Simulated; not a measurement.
# Timings for AlGeHBrF: HF and r²SCAN

AlGeHBrF has 5 atoms, and is taken here with a charge of +1 and with spin multiplicity 2. A run at the r²SCAN-D4/def2-SVP level (101 basis functions) finished in 2.5 s, on 2 threads of an Intel Xeon Platinum 8375C (Ice Lake).

Neighbour distances include: Ge–Br 2.39 Å, Al–Br 2.63 Å, Al–Ge 2.73 Å, Al–F 1.63 Å. Single points, run with an electronic-structure code. Settings: unrestricted. Hardware for each run: 2 threads of an Intel Xeon Platinum 8375C (Ice Lake).

| Method | Basis | Energy (hartree) | Wall time | Notes |
| --- | --- | --- | --- | --- |
| r²SCAN-D4 | def2-SVP (101 functions) | −4993.02769 | 2.5 s | no search from other starts |
| HF | STO-3G (51 functions) | −4933.94263 | 1.1 s |  |

No ratio is drawn from the two times, since the runs differ in settings.

The r²SCAN-D4/def2-SVP run was launched with `dft run input.yaml --threads 2 --pin off --max-ram 4350MiB --events-out events.jsonl --progress --plain --runs-dir runs`.

Each time is the wall time of a single run on a shared host, where other jobs can slow it. The times of the program are those of a development build of December 2026. Unless noted, its times include a search for a lower state from other starts. The results hold for the settings shown, and need not be converged.
